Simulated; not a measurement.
# The cost of calculations on C3H4OS

C3H4OS (SMILES C#CC(O)S) has 9 atoms, and is taken here as neutral and with spin multiplicity 1. A run at the CCSD(T)/def2-TZVPP level (222 basis functions) finished in 2.3 min, on 2 threads of an Arm Neoverse V1.

Neighbour distances include: C–S 1.84 Å, C–O 1.40 Å, C–C 1.20 to 1.45 Å, S–H 1.34 Å. Single points, run with an electronic-structure code. Each run used 2 threads of an Arm Neoverse V1.

| Method | Basis | Energy (hartree) | Correlation energy (hartree) | HOMO–LUMO gap (eV) | Dipole (D) | Wall time | Notes |
| --- | --- | --- | --- | --- | --- | --- | --- |
| LDA | def2-TZVPP (222 functions) | −587.15968 | – | 4.81 | – | 1.7 s |  |
| BLYP-D4 | def2-TZVPP (222 functions) | −590.10233 | – | 4.84 | – | 2.9 s |  |
| B97M-V | def2-TZVPP (222 functions) | −590.02194 | – | 5.52 | – | 12 s |  |
| r²SCAN-D4 | def2-TZVPP (222 functions) | −590.01055 | – | 5.43 | 1.87 | 6.5 s | also forces |
| HSE06-D4 | def2-TZVPP (222 functions) | −589.77018 | – | 6.35 | – | 4.2 s |  |
| LC-ωPBE | def2-TZVPP (222 functions) | −589.89709 | – | 12.21 | – | 3.5 s |  |
| PBE0-D4 | def2-TZVPP (222 functions) | −589.78785 | – | 7.14 | – | 3.8 s |  |
| B2PLYP | def2-TZVPP (222 functions) | −589.86818 | – | – | – | 8.0 s | 9 frozen orbitals |
| MP2 | def2-QZVPP (418 functions) | −589.30085 | −0.95054 | – | – | 28 s | 9 frozen orbitals |
| RPA@PBE | def2-TZVPP (222 functions) | −589.68678 | −1.41081 | – | – | 7.0 s | 9 frozen orbitals |
| CCSD(T) | def2-TZVPP (222 functions) | −589.28956 | −0.95889 | – | – | 2.3 min | 9 frozen orbitals |

On like hardware and at like settings, B2PLYP/def2-TZVPP took about 4.7 times as long as LDA/def2-TZVPP, RPA@PBE/def2-TZVPP about 4.1 times and CCSD(T)/def2-TZVPP about 80 times. No ratio to LDA/def2-TZVPP is drawn for r²SCAN-D4/def2-TZVPP or MP2/def2-QZVPP, since the runs differ in settings.

The CCSD(T)/def2-TZVPP run was launched with `dft run in.yaml --threads 2 --pin off --events-out ev --progress --plain --max-ram 4352MiB`.

Times are wall-clock times, each measured once on a shared host, where other jobs can slow it. The program was a development build of December 2026, and later builds may differ in speed. Unless noted, its times include a search for a lower state from other starts. Results belong to these settings; their convergence is not shown here.
